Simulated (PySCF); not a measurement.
# How long does B3LYP take for C2H8Pb?

C2H8Pb has 11 atoms, and is taken here as neutral and with spin multiplicity 1. A run at the B3LYP level (94 basis functions) finished in 4.4 s in PySCF, on 2 threads of an Arm Neoverse V1, building on an earlier run. Every run below took under ten seconds.

Neighbour distances: Pb–C 2.25 Å, Pb–H 1.78 Å, C–H 1.10 Å. Single points with forces, computed with PySCF 2.14.0. Settings: Pb def2-SVP with ECP60, C def2-SVP, H def2-SVP (94 functions); density fitting; started from an earlier run. Hardware for each run: 2 threads of an Arm Neoverse V1.
- PBE: 4.7 s; energy −273.66420 hartree, HOMO–LUMO gap 5.71 eV, dipole 0.85 D
- TPSS: 8.0 s; energy −273.73274 hartree, HOMO–LUMO gap 5.87 eV, dipole 0.93 D
- B3LYP: 4.4 s; energy −273.83712 hartree, HOMO–LUMO gap 7.24 eV, dipole 0.85 D
- CAM-B3LYP: 5.4 s; energy −273.67344 hartree, HOMO–LUMO gap 10.08 eV, dipole 0.78 D

No ratio to PBE is drawn for TPSS, B3LYP or CAM-B3LYP, because of a start from an earlier run.

The B3LYP run was launched with `OMP_NUM_THREADS=2 python run.py`.

Each time is the wall time of a single run on a shared host, where other jobs can slow it. The results hold for the settings shown, and need not be converged.
